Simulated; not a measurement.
# K2Nb3S6 at 2 levels of theory: results, times and hardware

The system is a periodic cell of composition K2Nb3S6. A run at the r²SCAN level (22 atoms, 2×7×7 k mesh) finished in 9.1 min, on 2 threads of an Arm Neoverse N1. Every run below took under ten minutes.

Cell: 22 atoms, space group Amm2, edges of 15.775, 5.936 and 5.936 Å, angles of 120°, 90° and 90°, 21.88 Å³ per atom. Single points with forces, stress, populations and field gradients, run with an electronic-structure code. Settings: a 2×7×7 k mesh; no spin polarisation. Hardware for each run: 2 threads of an Arm Neoverse N1.
- PBE (plane waves to 420 eV with PAW): 5.0 min; no gap, pressure −0.3 GPa, largest force 0.084 eV/Å
- r²SCAN (plane waves to 500 eV with PAW): 9.1 min; no gap, pressure −1.0 GPa, largest force 0.146 eV/Å

No cost ratio is given, since the runs differ in settings.

The r²SCAN run was launched with `dft run input.yaml --threads 2 --pin off --max-ram 5120MiB --backend cpu --events-out ev --progress --plain --runs-dir out`.

Each time is the wall time of a single run on a shared host, where other jobs can slow it. The program was a development build of December 2026, and later builds may differ in speed. The results hold for the settings shown, and need not be converged.
